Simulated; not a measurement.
# BSnSiH3ClF at 2 levels of theory: results, times and hardware

BSnSiH3ClF has 8 atoms, and is taken here as neutral and with spin multiplicity 1. A run at the r²SCAN-D4/def2-SVP level (105 basis functions) finished in 1.2 s, on 2 threads of an Intel Xeon 6975P-C (Granite Rapids). Every run below took under ten seconds.

Neighbour distances include: Sn–Cl 2.67 Å, Sn–Si 2.55 Å, B–Sn 2.33 Å, Si–Cl 2.23 Å. Single points, computed with an electronic-structure code. Hardware for each run: 2 threads of an Intel Xeon 6975P-C (Granite Rapids).
- r²SCAN-D4 (def2-SVP, 105 functions; no search from other starts; core potential): 1.2 s; energy −1090.16286 hartree, HOMO–LUMO gap 2.77 eV
- HF (STO-3G, 58 functions): 0.44 s; energy −6827.65807 hartree

No cost ratio is given, since the runs differ in settings.

The r²SCAN-D4/def2-SVP run was launched with `dft run input.yaml --threads 2 --pin off --max-ram 4350MiB --events-out events.jsonl --progress --plain --runs-dir runs`.

Each time is the wall time of a single run on a shared host, where other jobs can slow it. The times of the program are those of a development build of December 2026. Unless noted, its times include a search for a lower state from other starts. Results belong to these settings; their convergence is not shown here.
